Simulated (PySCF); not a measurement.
How long does B3LYP take for RaOCl?

RaOCl has 3 atoms, and is taken here with a charge of −1 and with spin multiplicity 1. A run at the B3LYP level (72 basis functions) finished in 1.6 s in PySCF, on 2 threads of an Arm Neoverse V1, building on an earlier run. Every run below took under ten seconds.

Neighbour distances: Ra–Cl 3.00 Å, Ra–O 2.19 Å. Single points with forces, computed with PySCF 2.14.0. Settings: Ra CRENBL with ECP78, O def2-SVP, Cl def2-SVP (72 functions); density fitting; started from an earlier run. Hardware for each run: 2 threads of an Arm Neoverse V1.

Method  Energy (hartree)  HOMO–LUMO gap (eV)  Wall time
PBE     −559.13859        0.62                1.9 s
B3LYP   −559.40188        1.64                1.6 s

No cost ratio is given, because of a start from an earlier run. The highest filled level lies above zero in at least one run, where the extra charge is then held only by the finite basis.

The B3LYP run was launched with:
    OMP_NUM_THREADS=2 python run.py

Each time is the wall time of a single run on a host shared with other jobs, which makes it rough. Results belong to these settings; their convergence is not shown here.
